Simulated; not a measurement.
# The cost of calculations on C8H5O5W

C8H5O5W has 19 atoms, and is taken here with a charge of −1 and with spin multiplicity 1. A run at the MP2/def2-SVPD level (350 basis functions) took 30 s, on 4 threads of an Arm Neoverse V1, building on an earlier run. Every run below took under a minute.

Neighbour distances: W–C 2.01 to 2.43 Å, C–O 1.17 to 1.18 Å, C–C 1.36 to 1.47 Å, C–H 1.10 to 1.11 Å. Single points, run with an electronic-structure code. Settings: no search from other starts; core potential; started from an earlier run. Hardware for each run: 4 threads of an Arm Neoverse V1.

| Method | Basis | Energy (hartree) | Correlation energy (hartree) | HOMO–LUMO gap (eV) | Wall time | Notes |
| --- | --- | --- | --- | --- | --- | --- |
| PBE-D4 | def2-SVPD (350 functions) | −750.10430 | – | 2.63 | 12 s |  |
| r²SCAN-D4 | def2-SVP (239 functions) | −750.41168 | – | 2.88 | 13 s | also forces |
| PBE0-D4 | def2-SVPD (350 functions) | −750.00258 | – | 4.29 | 21 s |  |
| MP2 | def2-SVPD (350 functions) | −748.62969 | −2.50924 | – | 30 s | 13 frozen orbitals |

No ratio to PBE-D4/def2-SVPD is drawn for r²SCAN-D4/def2-SVP, PBE0-D4/def2-SVPD or MP2/def2-SVPD, because of different settings or a start from an earlier run.

The MP2/def2-SVPD run was launched with `dft run in.yaml --threads 4 --pin off --events-out ev --progress --plain --max-ram 6963MiB`.

Times are wall-clock times, each measured once on a shared host, where other jobs can slow it. The program was a development build of December 2026, and later builds may differ in speed. Results belong to these settings; their convergence is not shown here.
